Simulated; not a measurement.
# What BLYP and CCSD(T) cost for CHClF2O

CHClF2O (SMILES OC(F)(F)Cl) has 6 atoms, and is taken here as neutral and with spin multiplicity 1. A run at the CCSD(T)/def2-TZVPP level (180 basis functions) took 87 s, on 2 threads of an Arm Neoverse V1.

Neighbour distances: C–Cl 1.76 Å, C–F 1.34 Å, C–O 1.34 Å, O–H 0.97 Å. Single points, computed with an electronic-structure code. Each run used 2 threads of an Arm Neoverse V1.

| Method | Basis | Energy (hartree) | Correlation energy (hartree) | HOMO–LUMO gap (eV) | Dipole (D) | Wall time | Notes |
| --- | --- | --- | --- | --- | --- | --- | --- |
| BLYP-D4 | def2-TZVPP (180 functions) | −773.94428 | – | 7.02 | – | 2.5 s |  |
| revPBE-D4 | def2-TZVPP (180 functions) | −773.80354 | – | 7.15 | – | 2.3 s |  |
| B97M-V | def2-TZVPP (180 functions) | −773.76207 | – | 8.05 | – | 9.5 s |  |
| r²SCAN-D4 | def2-TZVPP (180 functions) | −773.81246 | – | 7.86 | 1.73 | 6.0 s | also forces |
| HF | x2c-TZVPPall (180 functions) | −773.49511 | – | – | 1.66 | 3.2 s | also forces |
| HSE06-D4 | def2-TZVPP (180 functions) | −773.49895 | – | 9.05 | – | 3.4 s |  |
| PBE0-D4 | def2-TZVPP (180 functions) | −773.51971 | – | 9.84 | – | 3.1 s |  |
| ωB97X-V | def2-TZVPP (180 functions) | −773.80697 | – | 14.54 | – | 8.5 s |  |
| B2PLYP | def2-TZVPP (180 functions) | −773.66226 | – | – | – | 5.5 s | 9 frozen orbitals |
| MP2 | def2-QZVPP (328 functions) | −773.05107 | −1.18075 | – | – | 15 s | 9 frozen orbitals |
| RPA@PBE | def2-TZVPP (180 functions) | −773.42309 | −1.64285 | – | – | 4.6 s | 9 frozen orbitals |
| CCSD(T) | def2-TZVPP (180 functions) | −772.98361 | −1.13956 | – | – | 87 s | 9 frozen orbitals |

With matching settings and hardware, B2PLYP/def2-TZVPP took about 2.2 times as long as BLYP-D4/def2-TZVPP, RPA@PBE/def2-TZVPP about 1.8 times and CCSD(T)/def2-TZVPP about 34 times. No ratio to BLYP-D4/def2-TZVPP is drawn for r²SCAN-D4/def2-TZVPP or MP2/def2-QZVPP, since the runs differ in settings.

The CCSD(T)/def2-TZVPP run was launched with `dft run in.yaml --threads 2 --pin off --events-out ev --progress --plain --max-ram 4352MiB`.

Times are wall-clock times, each measured once on a host shared with other jobs, which makes it rough. The times of the program are those of a development build of December 2026. Unless noted, its times include a search for a lower state from other starts. The results hold for the settings shown, and need not be converged.
